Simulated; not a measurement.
# CH5GaO2S at 12 levels of theory: results, times and hardware

CH5GaO2S (SMILES C[O][Ga]([OH])[SH]) has 10 atoms, and is taken here as neutral and with spin multiplicity 1. A run at the CCSD(T)/def2-TZVPP level (253 basis functions) finished in 5.1 min, on 4 threads of an Arm Neoverse V1.

Neighbour distances include: Ga–S 2.17 Å, Ga–O 1.78 Å, C–O 1.41 Å, S–H 1.34 Å. Single points, computed with an electronic-structure code. Each run used 4 threads of an Arm Neoverse V1.

| Method | Basis | Energy (hartree) | Correlation energy (hartree) | HOMO–LUMO gap (eV) | Dipole (D) | Wall time | Notes |
| --- | --- | --- | --- | --- | --- | --- | --- |
| BLYP-D4 | def2-TZVPP (253 functions) | −2514.82943 | – | 4.52 | – | 2.8 s |  |
| revPBE-D4 | def2-TZVPP (253 functions) | −2514.53540 | – | 4.71 | – | 2.7 s |  |
| B97M-V | def2-TZVPP (253 functions) | −2514.27345 | – | 5.20 | – | 14 s |  |
| r²SCAN-D4 | def2-TZVPP (253 functions) | −2514.66010 | – | 5.28 | 2.16 | 7.0 s | also forces |
| HSE06-D4 | def2-TZVPP (253 functions) | −2514.17868 | – | 6.15 | – | 4.6 s |  |
| PBE0-D4 | def2-TZVPP (253 functions) | −2514.19589 | – | 6.92 | – | 4.4 s |  |
| ωB97X-V | def2-TZVPP (253 functions) | −2514.49164 | – | 11.34 | – | 11 s |  |
| B2PLYP | def2-TZVPP (253 functions) | −2514.16987 | – | – | – | 7.5 s | 17 frozen orbitals |
| MP2 | def2-QZVPP (480 functions) | −2512.90115 | −1.36858 | – | – | 30 s | 17 frozen orbitals |
| RPA@PBE | def2-TZVPP (253 functions) | −2513.04921 | −1.65977 | – | – | 8.0 s | 17 frozen orbitals |
| CCSD(T) | def2-TZVPP (253 functions) | −2512.59546 | −1.12381 | – | – | 5.1 min | 17 frozen orbitals |

With matching settings and hardware, B2PLYP/def2-TZVPP took about 2.7 times as long as BLYP-D4/def2-TZVPP, RPA@PBE/def2-TZVPP about 2.9 times and CCSD(T)/def2-TZVPP about 110 times. No ratio to BLYP-D4/def2-TZVPP is drawn for r²SCAN-D4/def2-TZVPP or MP2/def2-QZVPP, since the runs differ in settings.

Another geometry was used too. Neighbour distances include: Ga–S 2.18 Å, Ga–O 1.77 to 1.78 Å, C–O 1.41 Å, S–H 1.34 Å. Single points, computed with an electronic-structure code.

| Method | Basis | Energy (hartree) | Correlation energy (hartree) | HOMO–LUMO gap (eV) | Dipole (D) | Wall time | Hardware | Notes |
| --- | --- | --- | --- | --- | --- | --- | --- | --- |
| PBE-D4 | def2-TZVPP (253 functions) | −2514.12235 | – | 4.60 | 0.44 | 3.9 s | 2 threads, AMD EPYC 7R13 (Zen 3) | also forces |
| MP2 | def2-QZVPP (480 functions) | −2512.90260 | −1.36866 | – | – | 6.5 s | 1 × NVIDIA H100 + 2 threads, AMD EPYC 7R13 (Zen 3) | 17 frozen orbitals |
| CCSD(T) | def2-TZVPP (253 functions) | −2512.59683 | −1.12385 | – | – | 15 s | 1 × NVIDIA H100 + 2 threads, AMD EPYC 7R13 (Zen 3) | 17 frozen orbitals |

No ratio to PBE-D4/def2-TZVPP is drawn for MP2/def2-QZVPP or CCSD(T)/def2-TZVPP, since the runs differ in hardware and settings.

Neighbour distances at the start include: Ga–S 2.21 Å, Ga–O 1.75 to 1.76 Å, C–O 1.42 Å, S–H 1.33 Å. Geometry optimisation, computed with an electronic-structure code. Settings: def2-TZVP (208 functions). PBE0-D4 took 24 s on one NVIDIA H100 GPU and 2 threads of an AMD EPYC 7R13 (Zen 3). Result: energy −2514.19383 hartree, dipole 0.47 D.

The CCSD(T)/def2-TZVPP (CPU) run was launched with `dft run in.yaml --threads 4 --pin off --events-out ev --progress --plain --max-ram 10444MiB`.

Times are wall-clock times, each measured once on a shared host, where other jobs can slow it. Other jobs may have used the GPU too. The program was a development build of December 2026, and later builds may differ in speed. Unless noted, its times include a search for a lower state from other starts. The results hold for the settings shown, and need not be converged.
